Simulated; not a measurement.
# How long does CCSD(T) take for C8La?

C8La has 9 atoms, and is taken here as neutral and with spin multiplicity 4, which need not be its ground state. A run at the CCSD(T)/def2-SVP level (144 basis functions) took 2.8 min, on 4 threads of an Arm Neoverse V2, building on an earlier run. Every run below took under five minutes.

Neighbour distances: La–C 2.47 to 3.51 Å, C–C 1.26 to 1.36 Å. Single points, run with an electronic-structure code. Settings: unrestricted; no search from other starts; core potential; started from an earlier run. Each run used 4 threads of an Arm Neoverse V2.

| Method | Basis | Energy (hartree) | Correlation energy (hartree) | Wall time | Notes |
| --- | --- | --- | --- | --- | --- |
| PBE-D4 | def2-TZVP (288 functions) | −335.83317 | – | 26 s |  |
| r²SCAN-D4 | def2-TZVP (288 functions) | −336.02416 | – | 78 s |  |
| BHLYP-D4 | def2-TZVP (288 functions) | −335.90579 | – | 62 s |  |
| HSE06-D4 | def2-TZVP (288 functions) | −335.77994 | – | 31 s |  |
| PBE0-D4 | def2-TZVP (288 functions) | −335.79634 | – | 37 s |  |
| MP2 | def2-TZVP (288 functions) | −335.09382 | −1.20587 | 14 s | 8 frozen orbitals |
| CCSD(T) | def2-SVP (144 functions) | −334.68882 | −1.14334 | 2.8 min | 8 frozen orbitals |

No ratio to PBE-D4/def2-TZVP is drawn for the higher levels, because of different settings or a start from an earlier run. ⟨S²⟩ of the unrestricted determinant reaches 5.42, against 3.75 for a pure spin state. The T1 diagnostic reaches 0.061, so coupled cluster is less dependable here than usual.

The CCSD(T)/def2-SVP run was launched with `dft run in.yaml --threads 4 --pin off --events-out ev --progress --plain --max-ram 4787MiB`.

Each time is the wall time of a single run on a shared host, where other jobs can slow it. The program was a development build of December 2026, and later builds may differ in speed. Results belong to these settings; their convergence is not shown here.
